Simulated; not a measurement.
# CH4NNaSi: results and run times by method

CH4NNaSi (SMILES [Na][CH]=N[SiH3]) has 8 atoms, and is taken here as neutral and with spin multiplicity 1. A geometry optimisation at the PBE0-D4/def2-TZVP level (155 basis functions) needed 22 s, on 2 threads of an Intel Xeon 6975P-C (Granite Rapids). Every run below took under a minute.

Neighbour distances include: Si–N 1.69 Å, Na–C 2.39 Å, C–N 1.27 Å, Si–H 1.46 to 1.51 Å. Single points, run with an electronic-structure code. Hardware for each run: 2 threads of an Arm Neoverse V1.
- r²SCAN-D4 (def2-SVP, 81 functions; no search from other starts): 1.8 s; energy −546.65913 hartree
- HF (STO-3G, 32 functions): 0.12 s; energy −538.82150 hartree

No cost ratio is given, since the runs differ in settings.

Neighbour distances at the start include: Si–N 1.69 Å, Na–C 2.39 Å, C–N 1.27 Å, Si–H 1.46 to 1.51 Å. Geometry optimisation, run with an electronic-structure code. Settings: def2-TZVP (155 functions). PBE0-D4 took 22 s on 2 threads of an Intel Xeon 6975P-C (Granite Rapids). Result: energy −546.71445 hartree, dipole 6.00 D.

The PBE0-D4/def2-TZVP run was launched with `dft run in.yaml --threads 2 --pin off --events-out ev --progress --plain --max-ram 4352MiB`.

Times are wall-clock times, each measured once on a host shared with other jobs, which makes it rough. The program was a development build of December 2026, and later builds may differ in speed. Unless noted, its times include a search for a lower state from other starts. The results hold for the settings shown, and need not be converged.
